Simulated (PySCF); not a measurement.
# The cost of calculations on CH2AlCl2

CH2AlCl2 (SMILES [Cl][Al]1[CH2][Cl+]1) has 6 atoms, and is taken here with a charge of +1 and with spin multiplicity 1. A run at the B3LYP-D3(BJ)/def2-TZVP level (154 basis functions) took 3.6 s in PySCF, on 1 thread of an Arm Neoverse V2.

Neighbour distances: Al–Cl 2.02 to 2.26 Å, C–Cl 1.92 Å, Al–C 1.90 Å, C–H 1.10 Å. Single points, computed with PySCF 2.14.0 (with in-house routines). Settings: def2-TZVP (154 functions); density fitting. Hardware for each run: 1 thread of an Arm Neoverse V2.

| Method | Energy (hartree) | HOMO–LUMO gap (eV) | Wall time |
| --- | --- | --- | --- |
| OPBE | −1201.86441 | 5.14 | 7.2 s |
| HF | −1199.79550 | 13.34 | 1.5 s |
| B3LYP-D3(BJ) | −1202.02344 | 6.52 | 3.6 s |
| PBE0-D3(BJ) | −1201.50421 | 7.05 | 3.7 s |

On like hardware and at like settings, PBE0-D3(BJ) took about 0.51 times as long as OPBE. A ratio under one can come from fewer iterations or a quieter host.

Times are wall-clock times, each measured once on a host shared with other jobs, which makes it rough. Results belong to these settings; their convergence is not shown here.
